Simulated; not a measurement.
# Timings for C3H4CaLi: HF and r²SCAN

C3H4CaLi (SMILES [Li]1[CH][C]2[CH2][CaH]12) has 9 atoms, and is taken here as neutral and with spin multiplicity 2. A run at the r²SCAN-D4/def2-SVP level (95 basis functions) finished in 4.8 s, on 2 threads of an Arm Neoverse V1. Every run below took under ten seconds.

Neighbour distances include: Ca–C 2.52 to 2.83 Å, Li–Ca 2.76 Å, C–C 1.26 to 1.36 Å, Li–C 2.04 Å. Single points, run with an electronic-structure code. Settings: unrestricted. Each one ran with 2 threads of an Arm Neoverse V1.

| Method | Basis | Energy (hartree) | Wall time | Notes |
| --- | --- | --- | --- | --- |
| r²SCAN-D4 | def2-SVP (95 functions) | −801.43508 | 4.8 s | no search from other starts |
| HF | STO-3G (37 functions) | −791.68340 | 0.50 s |  |

No cost ratio is given, since the runs differ in settings.

The r²SCAN-D4/def2-SVP run was launched with `dft run input.yaml --threads 2 --pin off --max-ram 4350MiB --events-out events.jsonl --progress --plain --runs-dir runs`.

Times are wall-clock times, each measured once on a host shared with other jobs, which makes it rough. The times of the program are those of a development build of December 2026. Unless noted, its times include a search for a lower state from other starts. The results hold for the settings shown, and need not be converged.
